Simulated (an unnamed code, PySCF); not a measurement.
# The cost of calculations on C6H9Al

C6H9Al (SMILES C#C[CH]1CC[CH2][AlH]1) has 16 atoms, and is taken here as neutral and with spin multiplicity 1. A run at the CCSD(T)/def2-SVP level (147 basis functions) took 18 s in the unnamed code, on 4 threads of an Arm Neoverse V2.

Neighbour distances: Al–C 1.97 to 2.00 Å, C–C 1.22 to 1.56 Å, Al–H 1.58 Å, C–H 1.07 to 1.11 Å. Single points, computed with the unnamed code. Each run used 4 threads of an Arm Neoverse V2.
- MP2 (def2-TZVPP, 354 functions; 11 frozen orbitals): 6.9 s; energy −475.43784 hartree, correlation energy −1.06030 hartree
- CCSD(T) (def2-SVP, 147 functions; 11 frozen orbitals): 18 s; energy −475.01304 hartree, correlation energy −0.97195 hartree

No cost ratio is given, since the runs differ in settings.

Another geometry was used too. Neighbour distances: Al–C 1.96 to 1.99 Å, C–C 1.22 to 1.55 Å, Al–H 1.59 Å, C–H 1.07 to 1.11 Å. NMR calculation with field gradients, run with PySCF 2.14.0 (with in-house routines). Settings: pcSseg-1 (171 functions); density fitting; PBE0. Result: mean C shielding 141.8 ppm, mean H shielding 29.47 ppm, HOMO–LUMO gap 5.20 eV.

Another geometry was used too. Neighbour distances: Al–C 2.00 to 2.02 Å, C–C 1.20 to 1.55 Å, Al–H 1.54 Å, C–H 1.05 to 1.10 Å. Single point, run with the unnamed code. Settings: def2-SVP (147 functions); no search from other starts. r²SCAN-D4 took 1.6 s on 4 threads of an Arm Neoverse V2. Result: energy −475.97877 hartree.

The CCSD(T)/def2-SVP run was launched with `dft run input.yaml --threads 4 --pin off --max-ram 7830MiB --events-out events.jsonl --progress --plain --runs-dir runs`.

Times are wall-clock times, each measured once on a shared host, where other jobs can slow it. The times of the unnamed code are those of a development build of December 2026. Unless noted, its times include a search for a lower state from other starts. Results belong to these settings; their convergence is not shown here.
